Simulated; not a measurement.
# How long does r²SCAN take for RhPdPb4?

The system is a crystal of composition RhPdPb4. A run at the r²SCAN level (6 atoms, 8×8×8 k mesh) finished in 1.8 min, on 2 threads of an Arm Neoverse N1.

Cell: 6 atoms, space group I422, edges of 5.659 Å, angles of 105.7°, 105.7° and 117.3°, 22.92 Å³ per atom. Single points with forces, stress, Bader charges and fields on a grid, computed with an electronic-structure code. Settings: plane waves to 500 eV with PAW; an 8×8×8 k mesh; no spin polarisation. Each one ran with 2 threads of an Arm Neoverse N1.

| Method | Gap (eV) | Pressure (GPa) | Largest force (eV/Å) | Wall time |
| --- | --- | --- | --- | --- |
| PBE | none | 2.2 | 0.015 | 80 s |
| r²SCAN | none | −0.3 | 0.065 | 1.8 min |

No ratio is drawn from the two times, since the runs differ in settings.

The r²SCAN run was launched with `dft run input.yaml --threads 2 --pin off --max-ram 4096MiB --backend cpu --events-out ev --progress --plain --runs-dir out`.

Times are wall-clock times, each measured once on a shared host, where other jobs can slow it. The times of the program are those of a development build of December 2026. Results belong to these settings; their convergence is not shown here.
